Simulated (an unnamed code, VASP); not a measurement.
# The cost of calculations on PtSe2

The system is a crystal of composition PtSe2. A run at the HSE06 level (3 atoms, 6×6×4 k mesh) took 67 s in the unnamed code, on 4 threads of an Arm Neoverse V1.

Cell: 3 atoms, space group P-3m1, edges of 3.729, 3.729 and 5.277 Å, angles of 90°, 90° and 120°, 21.18 Å³ per atom. Single points with forces and stress, computed with the unnamed code. Settings: no spin polarisation.

| Method | Basis | k mesh | Gap (eV) | Pressure (GPa) | Largest force (eV/Å) | Wall time | Hardware | Notes |
| --- | --- | --- | --- | --- | --- | --- | --- | --- |
| PBE | PAW, 420 eV | 6×6×4 | none | 3.8 | 0.170 | 1.1 s | 4 threads, Arm Neoverse V2 | also fields on a grid |
| r²SCAN | PAW, 500 eV | 12×12×6 | none | 1.4 | 0.032 | 6.4 s | 4 threads, Arm Neoverse V1 | also bands on a path |
| HSE06 | PAW, 420 eV | 6×6×4 | 0.20 | −0.6 | 0.317 | 67 s | 4 threads, Arm Neoverse V1 | also bands on a path and fields on a grid |
| HSE06 | PAW, 420 eV | 6×6×4 | none | −0.6 | 0.317 | 47 s | 1 × NVIDIA H100 + 2 threads, AMD EPYC 7R13 (Zen 3) | also bands on a path |
| PBE0 | PAW, 420 eV | 6×6×4 | 0.79 | −0.6 | 0.329 | 34 s | 4 threads, Arm Neoverse V1 |  |

No ratio to PBE is drawn for the higher levels, since the runs differ in hardware and settings. HSE06 (CPU) gives a gap of 0.20 eV where PBE gives none.

Starting cell: 3 atoms, space group P-3m1, edges of 3.717, 3.717 and 5.820 Å, angles of 90°, 90° and 120°, 23.22 Å³ per atom. Relaxations of cell and atoms, run with VASP 6.6.1. Settings: plane waves to 600 eV with PAW (Pt, Se); a 9×9×6 k mesh; no spin polarisation.

| Method | Relaxed volume (Å³/atom) | Gap (eV) |
| --- | --- | --- |
| PBE | 26.06 | 0.85 |
| r²SCAN | 23.23 | 0.71 |

The cell relaxes to 23.23 Å³ per atom with r²SCAN, against 26.06 with PBE.

The HSE06 (CPU) run was launched with `dft run input.yaml --threads 4 --pin off --max-ram 7372MiB --backend cpu --events-out ev --progress --plain --runs-dir out`.

Times are wall-clock times, each measured once on a shared host, where other jobs can slow it. Other jobs may have used the GPU too. The times of the unnamed code are those of a development build of December 2026. Gaps are read on the k mesh, which can miss the band edges. Results belong to these settings; their convergence is not shown here.
